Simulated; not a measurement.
# What PBE and HSE06 cost for Zr8HO16

The system is a supercell of composition Zr8HO16 with a charge of +1 per cell. A run at the HSE06 level (25 atoms, 1×1×1 shifted k mesh) needed 47 s, on one NVIDIA H100 GPU and 2 threads of an AMD EPYC 7R13 (Zen 3), building on an earlier run.

Cell: 25 atoms, edges of 7.357 Å, angles of 121°, 121° and 88.2°, 11.08 Å³ per atom. Single points with forces, run with an electronic-structure code. Settings: a 1×1×1 shifted k mesh; no spin polarisation. Hardware for each run: one NVIDIA H100 GPU and 2 threads of an AMD EPYC 7R13 (Zen 3).
- PBE (plane waves to 550 eV with PAW): 19 s; gap 4.16 eV, largest force 0.020 eV/Å
- r²SCAN (plane waves to 500 eV with PAW): 19 s; gap 4.66 eV, largest force 0.457 eV/Å
- HSE06 (plane waves to 420 eV with PAW; started from an earlier run; also populations and analysis of states): 47 s; gap 5.81 eV, largest force 0.620 eV/Å

No ratio to PBE is drawn for r²SCAN or HSE06, since the runs differ in settings.

Each time is the wall time of a single run on a shared host, where other jobs can slow it. Other jobs may have used the GPU too. The times of the program are those of a development build of December 2026. Gaps lie between the cell's highest filled and lowest empty level on the k mesh. The 1×1×1 mesh is coarse, and a denser one would cost more. The results hold for the settings shown, and need not be converged.
